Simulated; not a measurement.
# How long does r²SCAN take for Ni16Ga11O15?

The system is an interface cell of composition Ni16Ga11O15. A relaxation of the atoms at the r²SCAN+rVV10 level (42 atoms, 9×9×1 k mesh) took 13 min, on 8 threads of an Intel Xeon 6975P-C (Granite Rapids).

Starting cell: 42 atoms, edges of 4.975, 4.975 and 31.443 Å, angles of 90°, 90° and 120°. Relaxation of the atoms, computed with an electronic-structure code. Further output: populations and fields on a grid. Settings: plane waves to 500 eV with PAW (an earlier set); a 9×9×1 k mesh; spin-polarised. r²SCAN+rVV10 took 13 min on 8 threads of an Intel Xeon 6975P-C (Granite Rapids). Result: no gap, net moment 11.79 μB.

Another structure of this composition, at the start: 42 atoms, edges of 5.029, 5.029 and 31.582 Å, angles of 90°, 90° and 120°. Relaxation of the atoms, computed with an electronic-structure code. Further output: populations. Settings: plane waves to 420 eV with PAW (an earlier set); a 6×6×1 k mesh; spin-polarised. PBE-D3(BJ) took 36 min on 8 threads of an Intel Xeon at 2.5 GHz (Skylake/Cascade Lake). Result: no gap, net moment 9.97 μB.

The r²SCAN+rVV10 run was launched with `dft run input.yaml --threads 8 --pin off --max-ram 24576MiB --backend cpu --events-out ev --progress --plain --runs-dir out`.

Times are wall-clock times, each measured once on a shared host, where other jobs can slow it. The program was a development build of December 2026, and later builds may differ in speed. With spin, its times can include a search for a lower state. Some runs may not have reached the lowest state. The results hold for the settings shown, and need not be converged.
